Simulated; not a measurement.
# In2H6O2 at 2 levels of theory: results, times and hardware

In2H6O2 (SMILES [OH2+][InH-]1[OH+][InH2-]1) has 10 atoms, and is taken here as neutral and with spin multiplicity 1. A run at the CCSD(T)/def2-SVP level (110 basis functions) finished in 18 s, on 2 threads of an Arm Neoverse V2. Every run below took under a minute.

Neighbour distances: In–In 2.77 Å, In–O 2.24 to 2.41 Å, In–H 1.73 to 1.75 Å, O–H 0.96 to 1.00 Å. Single points, computed with an electronic-structure code. Settings: core potential. Each one ran with 2 threads of an Arm Neoverse V2.

| Method | Basis | Energy (hartree) | Correlation energy (hartree) | Wall time | Notes |
| --- | --- | --- | --- | --- | --- |
| MP2 | def2-TZVPP (246 functions) | −532.82509 | −1.10880 | 6.9 s | 10 frozen orbitals |
| CCSD(T) | def2-SVP (110 functions) | −532.15929 | −0.64581 | 18 s | 10 frozen orbitals |

No ratio is drawn from the two times, since the runs differ in settings.

The CCSD(T)/def2-SVP run was launched with `dft run input.yaml --threads 2 --pin off --max-ram 5220MiB --events-out events.jsonl --progress --plain --runs-dir runs`.

Times are wall-clock times, each measured once on a host shared with other jobs, which makes it rough. The times of the program are those of a development build of December 2026. Unless noted, its times include a search for a lower state from other starts. Results belong to these settings; their convergence is not shown here.
